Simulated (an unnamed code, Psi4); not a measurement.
# How long does CCSD(T) take for CsBr?

CsBr has 2 atoms, and is taken here with a charge of +1 and with spin multiplicity 2. A run at the CCSD(T)/x2c-SVPall level (86 basis functions) finished in 24 s in the unnamed code, on 1 thread of an Arm Neoverse V1.

Neighbour distances: Cs–Br 3.36 Å. Single point, run with the unnamed code. Settings: x2c-SVPall (86 functions); unrestricted. CCSD(T) (27 frozen orbitals) took 24 s on 1 thread of an Arm Neoverse V1. Result: energy −10387.30089 hartree, correlation energy −0.44035 hartree.

Another geometry was used too. Neighbour distances: Cs–Br 3.12 Å. Single point, run with Psi4 1.11. Settings: def2-mSVP (56 functions); unrestricted; density fitting; core potential; PBEh-3c. Result: energy −2592.96944 hartree.

The CCSD(T)/x2c-SVPall run was launched with `dft run in.yaml --threads 1 --pin off --max-ram 2610MiB --events-out events.jsonl --progress --plain --runs-dir runs`.

Each time is the wall time of a single run on a shared host, where other jobs can slow it. The unnamed code was a development build of December 2026, and later builds may differ in speed. Unless noted, its times include a search for a lower state from other starts. Results belong to these settings; their convergence is not shown here.
